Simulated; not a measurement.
C2H9AlSi: results and run times by method

C2H9AlSi (SMILES CC[SiH+][AlH3-]) has 13 atoms, and is taken here as neutral and with spin multiplicity 1. A run at the r²SCAN-D4/def2-SVP level (109 basis functions) took 3.3 s, on 2 threads of an Intel Xeon at 2.5 GHz (Skylake/Cascade Lake). Every run below took under ten seconds.

Neighbour distances include: Al–Si 2.53 Å, Si–C 1.92 Å, C–C 1.53 Å, Si–H 1.50 Å. Single points, run with an electronic-structure code. Each run used 2 threads of an Intel Xeon at 2.5 GHz (Skylake/Cascade Lake).

Method     Basis                     Energy (hartree)  Wall time  Notes
r²SCAN-D4  def2-SVP (109 functions)  −613.12613        3.3 s      no search from other starts
HF         STO-3G (37 functions)     −604.58856        0.47 s

No ratio is drawn from the two times, since the runs differ in settings.

The r²SCAN-D4/def2-SVP run was launched with:
    dft run input.yaml --threads 2 --pin off --max-ram 4350MiB --events-out events.jsonl --progress --plain --runs-dir runs

Each time is the wall time of a single run on a shared host, where other jobs can slow it. The program was a development build of December 2026, and later builds may differ in speed. Unless noted, its times include a search for a lower state from other starts. The results hold for the settings shown, and need not be converged.
